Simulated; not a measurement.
# How long does CCSD(T) take for C5H3NS2?

C5H3NS2 (SMILES N#Cc1cc(S)cs1) has 11 atoms, and is taken here as neutral and with spin multiplicity 1. A run at the CCSD(T)/def2-SVP level (135 basis functions) needed 50 s, on 2 threads of an Arm Neoverse V1.

Neighbour distances include: C–S 1.72 to 1.78 Å, C–N 1.16 Å, C–C 1.38 to 1.43 Å, S–H 1.35 Å. Single points, run with an electronic-structure code. Each one ran with 2 threads of an Arm Neoverse V1.
- MP2 (def2-TZVPP, 312 functions; 16 frozen orbitals): 20 s; energy −1041.98765 hartree, correlation energy −1.31135 hartree
- CCSD(T) (def2-SVP, 135 functions; 16 frozen orbitals): 50 s; energy −1041.26870 hartree, correlation energy −1.14905 hartree

No ratio is drawn from the two times, since the runs differ in settings.

Another geometry was used too. Neighbour distances include: C–S 1.71 to 1.76 Å, C–N 1.15 Å, C–C 1.37 to 1.41 Å, S–H 1.33 Å. Single point, computed with an electronic-structure code. Settings: def2-SVP (135 functions); no search from other starts. r²SCAN-D4 took 4.2 s on 2 threads of an Arm Neoverse V1. Result: energy −1042.81594 hartree, HOMO–LUMO gap 3.36 eV.

The CCSD(T)/def2-SVP run was launched with `dft run input.yaml --threads 2 --pin off --max-ram 5220MiB --events-out events.jsonl --progress --plain --runs-dir runs`.

Each time is the wall time of a single run on a shared host, where other jobs can slow it. The program was a development build of December 2026, and later builds may differ in speed. Unless noted, its times include a search for a lower state from other starts. The results hold for the settings shown, and need not be converged.
